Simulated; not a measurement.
What HF and r²SCAN cost for CH2AgBrGe

CH2AgBrGe has 6 atoms, and is taken here as neutral and with spin multiplicity 1. A run at the r²SCAN-D4/def2-SVP level (119 basis functions) finished in 3.3 s, on 2 threads of an Arm Neoverse V1. Every run below took under ten seconds.

Neighbour distances include: Ag–Br 2.78 Å, Ag–Ge 2.73 Å, Ge–Br 2.72 Å, Ag–C 2.27 Å. Single points, computed with an electronic-structure code. Each run used 2 threads of an Arm Neoverse V1.

Method     Basis                     Energy (hartree)  Wall time  Notes
r²SCAN-D4  def2-SVP (119 functions)  −4836.76418       3.3 s      no search from other starts; core potential
HF         STO-3G (70 functions)     −9781.46492       1.8 s

No ratio is drawn from the two times, since the runs differ in settings.

The r²SCAN-D4/def2-SVP run was launched with:
    dft run input.yaml --threads 2 --pin off --max-ram 4350MiB --events-out events.jsonl --progress --plain --runs-dir runs

Times are wall-clock times, each measured once on a host shared with other jobs, which makes it rough. The program was a development build of December 2026, and later builds may differ in speed. Unless noted, its times include a search for a lower state from other starts. Results belong to these settings; their convergence is not shown here.
